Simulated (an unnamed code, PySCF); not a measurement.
# Timings for NbN2H4OF: LDA, CCSD(T) and more

NbN2H4OF (SMILES [NH2][Nb]([NH2])(=[O])[F]) has 9 atoms, and is taken here as neutral and with spin multiplicity 1. A run at the CCSD(T)/def2-TZVPP level (236 basis functions) took 3.9 min in the unnamed code, on 4 threads of an Arm Neoverse V2.

Neighbour distances: Nb–F 1.89 Å, Nb–O 1.69 Å, Nb–N 1.97 Å, N–H 1.01 Å. Single points, computed with the unnamed code. Settings: core potential. Hardware for each run: 4 threads of an Arm Neoverse V2.

| Method | Basis | Energy (hartree) | Correlation energy (hartree) | HOMO–LUMO gap (eV) | Dipole (D) | Wall time | Notes |
| --- | --- | --- | --- | --- | --- | --- | --- |
| LDA | def2-TZVPP (236 functions) | −342.14268 | – | 4.58 | – | 1.1 s |  |
| BLYP-D4 | def2-TZVPP (236 functions) | −344.27082 | – | 4.56 | – | 1.9 s |  |
| B97M-V | def2-TZVPP (236 functions) | −344.24573 | – | 5.14 | – | 8.0 s |  |
| r²SCAN-D4 | def2-TZVPP (236 functions) | −344.21868 | – | 5.03 | 3.92 | 4.3 s | also forces |
| BHLYP-D4 | def2-TZVPP (236 functions) | −344.05691 | – | 9.17 | – | 2.6 s |  |
| HSE06-D4 | def2-TZVPP (236 functions) | −343.98564 | – | 6.07 | – | 2.6 s |  |
| PBE0-D4 | def2-TZVPP (236 functions) | −343.99962 | – | 6.85 | – | 2.2 s |  |
| PBE-QIDH | def2-TZVPP (236 functions) | −343.89894 | – | – | – | 5.0 s | 4 frozen orbitals |
| MP2 | def2-QZVPP (429 functions) | −343.76053 | −1.52279 | – | – | 14 s | 4 frozen orbitals |
| RPA@PBE | def2-TZVPP (236 functions) | −344.20343 | −2.06977 | – | – | 5.5 s | 4 frozen orbitals |
| CCSD(T) | def2-TZVPP (236 functions) | −343.66278 | −1.44293 | – | – | 3.9 min | 4 frozen orbitals |

On like hardware and at like settings, PBE-QIDH/def2-TZVPP took about 4.8 times as long as LDA/def2-TZVPP, RPA@PBE/def2-TZVPP about 5.2 times and CCSD(T)/def2-TZVPP about 220 times. No ratio to LDA/def2-TZVPP is drawn for r²SCAN-D4/def2-TZVPP or MP2/def2-QZVPP, since the runs differ in settings.

Neighbour distances: Nb–F 1.89 Å, Nb–O 1.69 Å, Nb–N 1.97 Å, N–H 1.01 Å. Single points, run with PySCF 2.14.0. Hardware for each run: 1 thread of an Intel Xeon at 2.7 GHz.

| Method | Basis | Energy (hartree) | Correlation energy (hartree) | HOMO–LUMO gap (eV) | Dipole (D) | Notes |
| --- | --- | --- | --- | --- | --- | --- |
| HF | def2-SVP (107 functions) | −341.83942 | – | 13.11 | 4.51 | core potential; also forces |
| PBE0 | def2-SVP (107 functions) | −343.62664 | – | 6.84 | 4.17 | core potential; also forces |
| B2PLYP | def2-TZVP (188 functions) | −344.02184 | – | – | – | 4 frozen orbitals; core potential |
| MP2 | def2-SVPD (152 functions) | −342.99928 | −1.13474 | – | – | 4 frozen orbitals; core potential; also forces |
| CCSD(T) | STO-3G (51 functions) | −3998.34158 | −0.42389 | – | – | 18 frozen orbitals |

The CCSD(T)/def2-TZVPP run was launched with `dft run in.yaml --threads 4 --pin off --events-out ev --progress --plain --max-ram 10444MiB`.

Each time is the wall time of a single run on a shared host, where other jobs can slow it. The unnamed code was a development build of December 2026, and later builds may differ in speed. Unless noted, its times include a search for a lower state from other starts. The results hold for the settings shown, and need not be converged.
